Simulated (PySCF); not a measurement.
# C6H5FOS2: results and run times by method

C6H5FOS2 (SMILES CC(=O)c1sc(F)cc1S) has 15 atoms, and is taken here as neutral and with spin multiplicity 1. A run at the B3LYP/def2-SVP level (173 basis functions) finished in 21 s in PySCF, on 1 thread of an Arm Neoverse N1. Every run below took under a minute.

Neighbour distances include: C–S 1.72 to 1.75 Å, C–F 1.33 Å, C–O 1.23 Å, C–C 1.36 to 1.50 Å. NMR calculation, computed with PySCF 2.14.0 (with in-house routines). Settings: pcSseg-1 (209 functions); density fitting; continuum solvent, acetonitrile. mPW1PW91 took 57 s on 1 thread of an Arm Neoverse N1. Result: mean C shielding 50.8 ppm, mean H shielding 26.39 ppm, HOMO–LUMO gap 4.69 eV.

The geometry is the same as above. Single point, computed with PySCF 2.14.0 (with in-house routines). Settings: def2-SVP (173 functions); density fitting; continuum solvent, acetonitrile. B3LYP took 21 s on 1 thread of an Arm Neoverse N1. Result: energy −1202.56163 hartree, HOMO–LUMO gap 4.31 eV, dipole 2.69 D.

Each time is the wall time of a single run on a host shared with other jobs, which makes it rough. The results hold for the settings shown, and need not be converged.
